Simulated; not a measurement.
The cost of calculations on C2H5AlClF

C2H5AlClF (SMILES C[CH2][Al]([F])[Cl]) has 10 atoms, and is taken here as neutral and with spin multiplicity 1. A run at the CCSD(T)/def2-TZVPP level (247 basis functions) finished in 37 s, on 4 threads of an AMD EPYC 9R45 (Zen 5).

Neighbour distances include: Al–Cl 2.09 Å, Al–F 1.65 Å, Al–C 1.94 Å, C–C 1.53 Å. Single points, run with an electronic-structure code. Each run used 4 threads of an AMD EPYC 9R45 (Zen 5).

Method      Basis                       Energy (hartree)  Correlation energy (hartree)  HOMO–LUMO gap (eV)  Dipole (D)  Wall time  Notes
BLYP-D4     def2-TZVPP (247 functions)  −881.91200        –                             5.72                –           0.85 s
revPBE-D4   def2-TZVPP (247 functions)  −881.76929        –                             5.84                –           0.80 s
B97M-V      def2-TZVPP (247 functions)  −881.74091        –                             6.29                –           2.8 s
r²SCAN-D4   def2-TZVPP (247 functions)  −881.80643        –                             6.38                2.21        1.7 s      also forces
HSE06-D4    def2-TZVPP (247 functions)  −881.47326        –                             7.08                –           1.2 s
PBE0-D4     def2-TZVPP (247 functions)  −881.49648        –                             7.85                –           1.2 s
r²SCAN0-D4  def2-TZVPP (247 functions)  −881.78026        –                             8.22                –           1.8 s
PBE-QIDH    def2-TZVPP (247 functions)  −881.30108        –                             –                   –           2.0 s      13 frozen orbitals
MP2         def2-QZVPP (461 functions)  −880.72962        −0.93726                      –                   –           7.0 s      13 frozen orbitals
RPA@PBE     def2-TZVPP (247 functions)  −881.11265        −1.40366                      –                   –           1.9 s      13 frozen orbitals
CCSD(T)     def2-TZVPP (247 functions)  −880.70405        −0.94034                      –                   –           37 s       13 frozen orbitals

On like hardware and at like settings, PBE-QIDH/def2-TZVPP took about 0.71 times as long as B97M-V/def2-TZVPP, RPA@PBE/def2-TZVPP about 0.70 times and CCSD(T)/def2-TZVPP about 13 times. A ratio under one can come from fewer iterations or a quieter host. No ratio to B97M-V/def2-TZVPP is drawn for MP2/def2-QZVPP, since the runs differ in settings.

Another geometry was used too. Neighbour distances include: Al–Cl 2.04 Å, Al–F 1.62 Å, Al–C 2.03 Å, C–C 1.48 Å. The geometry need not be a minimum. Single point, computed with an electronic-structure code. Settings: STO-3G (38 functions); density fitting. CCSDT (13 frozen orbitals) took 0.75 s on 4 threads of an AMD EPYC 9R45 (Zen 5). Result: energy −869.70741 hartree, correlation energy −0.20148 hartree.

The CCSD(T)/def2-TZVPP run was launched with:
    dft run in.yaml --threads 4 --pin off --events-out ev --progress --plain --max-ram 10444MiB

Each time is the wall time of a single run on a host shared with other jobs, which makes it rough. The program was a development build of December 2026, and later builds may differ in speed. Unless noted, its times include a search for a lower state from other starts. The results hold for the settings shown, and need not be converged.
